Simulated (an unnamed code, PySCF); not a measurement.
# How long does PBE0 take for HSe?

HSe has 2 atoms, and is taken here with a charge of −1 and with spin multiplicity 3, which need not be its ground state. A geometry optimisation at the PBE0/def2-TZVPD level (66 basis functions) finished in 25 s in the unnamed code, on 1 thread of an Intel Xeon Platinum 8175M (Skylake).

Neighbour distances at the start: Se–H 1.51 Å. Geometry optimisation, computed with the unnamed code. Settings: def2-TZVPD (66 functions); unrestricted. PBE0 took 25 s on 1 thread of an Intel Xeon Platinum 8175M (Skylake). Result: energy −2401.80004 hartree.

Another geometry was used too. Neighbour distances: Se–H 1.47 Å. Single point, run with PySCF 2.14.0 (with in-house routines). Settings: ma-def2-TZVP (58 functions); unrestricted; density fitting; ωB97X-D3(BJ). Result: energy −2401.97059 hartree.

The highest filled level lies above zero in at least one run, where the extra charge is then held only by the finite basis.

The PBE0/def2-TZVPD run was launched with `dft run in.yaml --threads 1 --pin off --events-out ev --progress --plain --max-ram 2176MiB`.

Each time is the wall time of a single run on a host shared with other jobs, which makes it rough. The unnamed code was a development build of December 2026, and later builds may differ in speed. Unless noted, its times include a search for a lower state from other starts. Results belong to these settings; their convergence is not shown here.
